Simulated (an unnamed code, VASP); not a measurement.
# What PBE cost for TaTe

The system is a crystal of composition TaTe.

Cell: 2 atoms, space group Fm-3m, edges of 4.028 Å, angles of 60°, 23.10 Å³ per atom. Single points with forces, stress and populations, computed with the unnamed code. Settings: a 10×10×10 k mesh; spin-polarised. Each one ran with 2 threads of an Arm Neoverse V2.

| Method | Basis | Gap (eV) | Pressure (GPa) | Net moment (μB) | Wall time | Notes |
| --- | --- | --- | --- | --- | --- | --- |
| PBE | PAW, 420 eV | none | 0.0 | 0.17 | 3.9 s |  |
| r²SCAN | PAW, 500 eV | none | 1.0 | 1.52 | 68 s | also fields on a grid |

No cost ratio is given, since the runs differ in settings.

Another cell: 2 atoms, space group Fm-3m, edges of 4.025 Å, angles of 60°, 23.06 Å³ per atom. Single point, computed with VASP 6.6.1. Settings: plane waves to 400 eV with PAW (Ta_pv, Te); a 3×3×3 k mesh; no spin polarisation. HSE06 result: no gap, pressure −4.5 GPa.

Starting cell: 4 atoms, space group Fm-3m, edges of 4.072, 7.053 and 8.144 Å, angles of 30°, 60° and 54.7°, 23.87 Å³ per atom. Relaxation at fixed volume, run with the unnamed code. Further output: populations. Settings: plane waves to 500 eV with PAW; a 10×10×5 k mesh; spin-polarised; started from an earlier run. r²SCAN took 2.5 min on 2 threads of an Arm Neoverse V1. Result: no gap.

Each step of the HSE06 run was launched with `mpirun -np 1 vasp_std > vasp.out`.

Times are wall-clock times, each measured once on a shared host, where other jobs can slow it. The times of the unnamed code are those of a development build of December 2026. With spin, its times can include a search for a lower state. The 3×3×3 mesh is coarse, and a denser one would cost more. The results hold for the settings shown, and need not be converged.
